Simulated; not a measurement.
# What PBE and CCSD(T) cost for CH4BSi

CH4BSi (SMILES [CH]=B[SiH3]) has 7 atoms, and is taken here as neutral and with spin multiplicity 2. A run at the CCSD(T)/def2-TZVPP level (160 basis functions) finished in 60 s, on 2 threads of an Arm Neoverse V2. Every run below took under five minutes.

Neighbour distances: B–Si 1.97 Å, B–C 1.36 Å, Si–H 1.49 Å, C–H 1.07 Å. Single points, computed with an electronic-structure code. Settings: def2-TZVPP (160 functions); unrestricted. Hardware for each run: 2 threads of an Arm Neoverse V2.

| Method | Energy (hartree) | Correlation energy (hartree) | Wall time | Notes |
| --- | --- | --- | --- | --- |
| PBE-D4 | −354.49694 | – | 12 s |  |
| r²SCAN-D4 | −354.67838 | – | 42 s |  |
| B3LYP-D4 | −354.78727 | – | 12 s |  |
| PBE0-D4 | −354.53756 | – | 18 s |  |
| ωB97M-V | −354.68499 | – | 45 s |  |
| CCSD(T) | −354.13780 | −0.40510 | 60 s | 7 frozen orbitals |

No ratio to PBE-D4 is drawn for the higher levels, because of different settings or searches for a lower state.

The CCSD(T) run was launched with `dft run in.yaml --threads 2 --pin off --events-out ev --progress --plain --max-ram 4352MiB`.

Times are wall-clock times, each measured once on a host shared with other jobs, which makes it rough. The times of the program are those of a development build of December 2026. Unless noted, its times include a search for a lower state from other starts. The results hold for the settings shown, and need not be converged.
